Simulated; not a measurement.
# What HF and r²SCAN cost for CH11PSSi3

CH11PSSi3 (SMILES [SiH3]CS[SiH]([SiH3])P) has 17 atoms, and is taken here as neutral and with spin multiplicity 1. A run at the r²SCAN-D4/def2-SVP level (159 basis functions) finished in 3.3 s, on 4 threads of an Arm Neoverse V1.

Neighbour distances include: Si–S 2.16 Å, Si–P 2.26 Å, Si–Si 2.33 Å, C–S 1.83 Å. Single points, computed with an electronic-structure code. Each run used 4 threads of an Arm Neoverse V1.

| Method | Basis | Energy (hartree) | Wall time | Notes |
| --- | --- | --- | --- | --- |
| r²SCAN-D4 | def2-SVP (159 functions) | −1652.06380 | 3.3 s | no search from other starts |
| HF | STO-3G (61 functions) | −1630.76591 | 0.28 s |  |

No ratio is drawn from the two times, since the runs differ in settings.

The r²SCAN-D4/def2-SVP run was launched with `dft run input.yaml --threads 4 --pin off --max-ram 7830MiB --events-out events.jsonl --progress --plain --runs-dir runs`.

Each time is the wall time of a single run on a shared host, where other jobs can slow it. The times of the program are those of a development build of December 2026. Unless noted, its times include a search for a lower state from other starts. Results belong to these settings; their convergence is not shown here.
